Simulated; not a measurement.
# The cost of calculations on SnTe3

The system is a crystal of composition SnTe3. A run at the r²SCAN level (4 atoms, 12×12×10 k mesh) needed 2.6 min, on 1 thread of an Intel Xeon 6975P-C (Granite Rapids). Every run below took under five minutes.

Cell: 4 atoms, space group P-62m, edges of 6.041, 6.041 and 4.302 Å, angles of 90°, 90° and 120°, 33.99 Å³ per atom. Single points with forces, stress, bands on a path, DOS, Bader charges, populations and fields on a grid, computed with an electronic-structure code. Settings: a 12×12×10 k mesh; no spin polarisation. Hardware for each run: 1 thread of an Intel Xeon 6975P-C (Granite Rapids).
- LDA (plane waves to 420 eV with PAW): 1.7 min; no gap, pressure −3.3 GPa, largest force 0.047 eV/Å
- PBE (plane waves to 420 eV with PAW): 92 s; no gap, pressure 0.0 GPa, largest force 0.000 eV/Å
- r²SCAN (plane waves to 500 eV with PAW): 2.6 min; no gap, pressure −0.6 GPa, largest force 0.007 eV/Å

No ratio to PBE is drawn for r²SCAN, since the runs differ in settings.

The r²SCAN run was launched with `dft run input.yaml --threads 1 --pin off --max-ram 2560MiB --backend cpu --events-out ev --progress --plain --runs-dir out`.

Each time is the wall time of a single run on a host shared with other jobs, which makes it rough. The times of the program are those of a development build of December 2026. Results belong to these settings; their convergence is not shown here.
